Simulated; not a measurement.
# What PBE and CCSD(T) cost for C2H12N2Pd

C2H12N2Pd has 17 atoms, and is taken here as neutral and with spin multiplicity 1. A run at the CCSD(T)/def2-SVP level (147 basis functions) took 38 s, on 4 threads of an Intel Xeon Platinum 8259CL (Cascade Lake), building on an earlier run.

Neighbour distances: Pd–N 2.22 Å, Pd–C 2.03 Å, N–H 1.03 Å, C–H 1.11 to 1.12 Å. Single points, run with an electronic-structure code. Settings: no search from other starts. Each run used 4 threads of an Intel Xeon Platinum 8259CL (Cascade Lake).

| Method | Basis | Energy (hartree) | Correlation energy (hartree) | HOMO–LUMO gap (eV) | Dipole (D) | Wall time | Notes |
| --- | --- | --- | --- | --- | --- | --- | --- |
| PBE-D4 | def2-TZVP (236 functions) | −320.72713 | – | 2.92 | 6.57 | 3.5 s | core potential; started from an earlier run; also forces |
| r²SCAN-D4 | def2-TZVP (236 functions) | −320.88567 | – | 3.67 | – | 4.7 s | core potential; started from an earlier run |
| HF | STO-3G (59 functions) | −5078.56609 | – | 12.53 | – | 0.65 s |  |
| HSE06-D4 | def2-TZVP (236 functions) | −320.69432 | – | 4.09 | – | 4.1 s | core potential; started from an earlier run |
| PBE0-D4 | def2-TZVP (236 functions) | −320.70756 | – | 4.85 | – | 4.2 s | core potential; started from an earlier run |
| r²SCANh-D4 | def2-TZVP (236 functions) | −320.85223 | – | 4.36 | – | 5.5 s | core potential; started from an earlier run |
| B2PLYP | def2-TZVP (236 functions) | −320.61870 | – | – | – | 7.0 s | 4 frozen orbitals; core potential; started from an earlier run |
| MP2 | def2-TZVP (236 functions) | −320.07873 | −1.38139 | – | – | 4.1 s | 4 frozen orbitals; core potential; started from an earlier run |
| CCSD(T) | def2-SVP (147 functions) | −319.63856 | −1.18709 | – | – | 38 s | 4 frozen orbitals; core potential; started from an earlier run |

No ratio to PBE-D4/def2-TZVP is drawn for the higher levels, since the runs differ in settings.

The CCSD(T)/def2-SVP run was launched with `dft run in.yaml --threads 4 --pin off --events-out ev --progress --plain --max-ram 4787MiB`.

Times are wall-clock times, each measured once on a host shared with other jobs, which makes it rough. The times of the program are those of a development build of December 2026. The results hold for the settings shown, and need not be converged.
